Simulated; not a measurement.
# How long does CCSD(T) take for C4H7BN2?

C4H7BN2 (SMILES Bc1cc(C)n[nH]1) has 14 atoms, and is taken here as neutral and with spin multiplicity 1. A run at the CCSD(T)/def2-SVP level (133 basis functions) needed 39 s, on 2 threads of an Arm Neoverse V2. Every run below took under a minute.

Neighbour distances include: N–N 1.32 Å, C–N 1.36 to 1.39 Å, C–C 1.41 to 1.50 Å, B–C 1.52 Å. Single points, computed with an electronic-structure code. Each run used 2 threads of an Arm Neoverse V2.

| Method | Basis | Energy (hartree) | Correlation energy (hartree) | Wall time | Notes |
| --- | --- | --- | --- | --- | --- |
| MP2 | def2-TZVPP (315 functions) | −290.35874 | −1.15962 | 15 s | 7 frozen orbitals |
| CCSD(T) | def2-SVP (133 functions) | −289.91591 | −1.03733 | 39 s | 7 frozen orbitals |

No cost ratio is given, since the runs differ in settings.

Another geometry was used too. Neighbour distances include: N–N 1.32 Å, C–N 1.33 to 1.37 Å, C–C 1.40 to 1.49 Å, B–C 1.52 Å. Single point, run with an electronic-structure code. Settings: def2-SVP (133 functions); no search from other starts. r²SCAN-D4 took 3.6 s on 2 threads of an Arm Neoverse V2. Result: energy −290.58199 hartree, HOMO–LUMO gap 3.92 eV.

The CCSD(T)/def2-SVP run was launched with `dft run input.yaml --threads 2 --pin off --max-ram 5220MiB --events-out events.jsonl --progress --plain --runs-dir runs`.

Each time is the wall time of a single run on a host shared with other jobs, which makes it rough. The program was a development build of December 2026, and later builds may differ in speed. Unless noted, its times include a search for a lower state from other starts. The results hold for the settings shown, and need not be converged.
